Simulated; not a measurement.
# The cost of calculations on CaSi17N24H

The system is a supercell of composition CaSi17N24H with a charge of −1 per cell. A run at the HSE06 level (43 atoms, 1×1×1 shifted k mesh) took 34 s, on 8 threads of an Intel Xeon Platinum 8488C (Sapphire Rapids), building on an earlier run.

Cell: 43 atoms, edges of 7.663, 7.663 and 8.778 Å, angles of 90°, 90° and 120°, 10.38 Å³ per atom. Single points with forces, run with an electronic-structure code. Settings: a 1×1×1 shifted k mesh; no spin polarisation. Each one ran with 8 threads of an Intel Xeon Platinum 8488C (Sapphire Rapids).

| Method | Basis | Gap (eV) | Largest force (eV/Å) | Wall time | Notes |
| --- | --- | --- | --- | --- | --- |
| PBE | PAW (an earlier set), 420 eV | 4.76 | 0.036 | 1.4 s | started from an earlier run |
| r²SCAN | PAW (an earlier set), 500 eV | 5.36 | 0.361 | 4.3 s |  |
| HSE06 | PAW (an earlier set), 420 eV | 6.21 | 0.422 | 34 s | started from an earlier run; also populations and analysis of states |

No ratio to PBE is drawn for r²SCAN or HSE06, since the runs differ in settings. The gap is 1.45 eV wider with HSE06 than with PBE.

The HSE06 run was launched with `dft run input.yaml --threads 8 --pin off --max-ram 18841MiB --backend cpu --events-out ev --progress --plain --runs-dir out`.

Times are wall-clock times, each measured once on a host shared with other jobs, which makes it rough. The program was a development build of December 2026, and later builds may differ in speed. Gaps lie between the cell's highest filled and lowest empty level on the k mesh. The 1×1×1 mesh is coarse, and a denser one would cost more. The results hold for the settings shown, and need not be converged.
